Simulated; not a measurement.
# Timings for Zr32AsO62: PBEsol and HSE06

The system is a supercell of composition Zr32AsO62 with a charge of +2 per cell. A run at the HSE06 level (95 atoms, 1×1×1 shifted k mesh) needed 66 s, on one NVIDIA GB200 GPU and 8 threads of an Arm Neoverse V2.

Cell: 95 atoms, edges of 10.256, 10.423 and 10.590 Å, angles of 90°, 99.6° and 90°, 11.75 Å³ per atom. Single point with forces, populations and analysis of states, run with an electronic-structure code. Settings: plane waves to 420 eV with PAW; a 1×1×1 shifted k mesh; spin-polarised; symmetry off. HSE06 took 66 s on one NVIDIA GB200 GPU and 8 threads of an Arm Neoverse V2. Result: gap 1.90 eV, largest force 0.301 eV/Å, net moment 1.00 μB.

Starting cell: 95 atoms, edges of 10.256, 10.423 and 10.590 Å, angles of 90°, 99.6° and 90°, 11.75 Å³ per atom. Its atoms' positions may differ from those above. Relaxation of the atoms, computed with an electronic-structure code. Further output: populations. Settings: plane waves to 420 eV with PAW; a 1×1×1 shifted k mesh; spin-polarised; symmetry off. PBEsol took 11 s on one NVIDIA GB200 GPU and 8 threads of an Arm Neoverse V2. Result: gap 0.65 eV, net moment 1.00 μB.

The HSE06 run was launched with `dft run in.yaml --threads 8 --pin off --max-ram 118750MiB --runs-dir r --events-out ev --progress --plain --backend cuda --devices 0, --max-vram 170GiB`.

Each time is the wall time of a single run on a shared host, where other jobs can slow it. Other jobs may have used the GPU too. The times of the program are those of a development build of December 2026. With spin, its times can include a search for a lower state. Gaps lie between the cell's highest filled and lowest empty level on the k mesh. The results hold for the settings shown, and need not be converged.
